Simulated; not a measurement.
# Timings for C3H9Cl3NSiTa: PBE, PBE0 and more

C3H9Cl3NSiTa has 18 atoms, and is taken here as neutral and with spin multiplicity 3, which need not be its ground state. A run at the PBE0-D4/def2-TZVP level (366 basis functions) took 91 s, on 4 threads of an Intel Xeon 6975P-C (Granite Rapids), building on an earlier run. Every run below took under five minutes.

Neighbour distances include: Ta–Cl 2.31 to 2.33 Å, Ta–N 1.93 Å, Si–N 1.77 Å, Si–C 1.87 to 1.88 Å. Single points, computed with an electronic-structure code. Settings: def2-TZVP (366 functions); unrestricted; no search from other starts; core potential; started from an earlier run. Each run used 4 threads of an Intel Xeon 6975P-C (Granite Rapids).

| Method | Energy (hartree) | Wall time |
| --- | --- | --- |
| LDA | −1894.62875 | 5.5 s |
| PBE-D4 | −1901.04454 | 13 s |
| r²SCAN-D4 | −1901.76703 | 27 s |
| PBE0-D4 | −1901.15731 | 91 s |

No ratio to PBE-D4 is drawn for r²SCAN-D4 or PBE0-D4, because of a start from an earlier run.

The PBE0-D4 run was launched with `dft run in.yaml --threads 4 --pin off --events-out ev --progress --plain --max-ram 6963MiB`.

Times are wall-clock times, each measured once on a host shared with other jobs, which makes it rough. The program was a development build of December 2026, and later builds may differ in speed. The results hold for the settings shown, and need not be converged.
